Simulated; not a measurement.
# CaCrF6 at 2 levels of theory: results, times and hardware

The system is a crystal of composition CaCrF6. A run at the r²SCAN level (8 atoms, 8×8×8 k mesh) took 6.0 min, on 1 thread of an Intel Xeon Platinum 8259CL (Cascade Lake). Every run below took under ten minutes.

Cell: 8 atoms, space group Fm-3m, edges of 5.809 Å, angles of 60°, 17.33 Å³ per atom. Single points with forces, stress and populations, run with an electronic-structure code. Settings: spin-polarised. Each one ran with 1 thread of an Intel Xeon Platinum 8259CL (Cascade Lake).

| Method | Basis | k mesh | Gap (eV) | Pressure (GPa) | Largest force (eV/Å) | Net moment (μB) | Wall time | Notes |
| --- | --- | --- | --- | --- | --- | --- | --- | --- |
| PBE | PAW, 420 eV | 6×6×6 | none | 0.1 | 0.005 | 2.00 | 15 s |  |
| r²SCAN | PAW, 500 eV | 8×8×8 | none | −2.4 | 0.265 | 2.00 | 6.0 min | also bands on a path, DOS and Bader charges |

No cost ratio is given, since the runs differ in settings.

The r²SCAN run was launched with `dft run input.yaml --threads 1 --pin off --max-ram 2560MiB --backend cpu --events-out ev --progress --plain --runs-dir out`.

Each time is the wall time of a single run on a host shared with other jobs, which makes it rough. The program was a development build of December 2026, and later builds may differ in speed. With spin, its times can include a search for a lower state. Some runs may not have reached the lowest state. The results hold for the settings shown, and need not be converged.
